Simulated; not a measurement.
# What PBE and RPA@PBE cost for C12H10F12FeO6

C12H10F12FeO6 has 41 atoms, and is taken here as neutral and with spin multiplicity 3, which need not be its ground state. A run at the RPA@PBE/def2-SVP level (501 basis functions) took 19 s, on one NVIDIA H100 GPU and 2 threads of an AMD EPYC 7R13 (Zen 3), building on an earlier run.

Neighbour distances include: Fe–O 1.90 to 2.24 Å, C–F 1.35 to 1.36 Å, C–O 1.28 to 1.43 Å, C–C 1.40 to 1.53 Å. Single points, computed with an electronic-structure code. Settings: unrestricted; no search from other starts. Each run used one NVIDIA H100 GPU and 2 threads of an AMD EPYC 7R13 (Zen 3).

| Method | Basis | Energy (hartree) | Correlation energy (hartree) | Wall time | Notes |
| --- | --- | --- | --- | --- | --- |
| BLYP-D4 | def2-SVP (501 functions) | −3374.68469 | – | 13 s | density fitting; started from an earlier run |
| PBE-D4 | def2-SVP (501 functions) | −3372.55542 | – | 18 s | density fitting; started from an earlier run |
| r²SCAN-D4 | def2-SVP (501 functions) | −3373.89880 | – | 18 s | density fitting; started from an earlier run |
| HF | STO-3G (178 functions) | −3323.28248 | – | 15 s |  |
| B3LYP-D4 | def2-SVP (501 functions) | −3374.93626 | – | 18 s | density fitting; started from an earlier run |
| PBE0-D4 | def2-SVP (501 functions) | −3372.53276 | – | 23 s | density fitting; started from an earlier run |
| r²SCAN0-D4 | def2-SVP (501 functions) | −3373.53863 | – | 37 s | density fitting; started from an earlier run |
| MP2 | def2-SVP (501 functions) | −3368.54290 | −5.19687 | 26 s | 35 frozen orbitals; started from an earlier run |
| RPA@PBE | def2-SVP (501 functions) | −3370.76594 | −7.88877 | 19 s | 35 frozen orbitals; started from an earlier run |

No ratio to PBE-D4/def2-SVP is drawn for the higher levels, because of different settings or a start from an earlier run. ⟨S²⟩ of the unrestricted determinant reaches 4.03, against 2.00 for a pure spin state.

The RPA@PBE/def2-SVP run was launched with `dft run in.yaml --threads 2 --pin off --events-out ev --progress --plain --max-ram 32768MiB --backend cuda --devices 0, --max-vram 18GiB`.

Each time is the wall time of a single run on a host shared with other jobs, which makes it rough. Other jobs may have used the GPU too. The program was a development build of December 2026, and later builds may differ in speed. The results hold for the settings shown, and need not be converged.
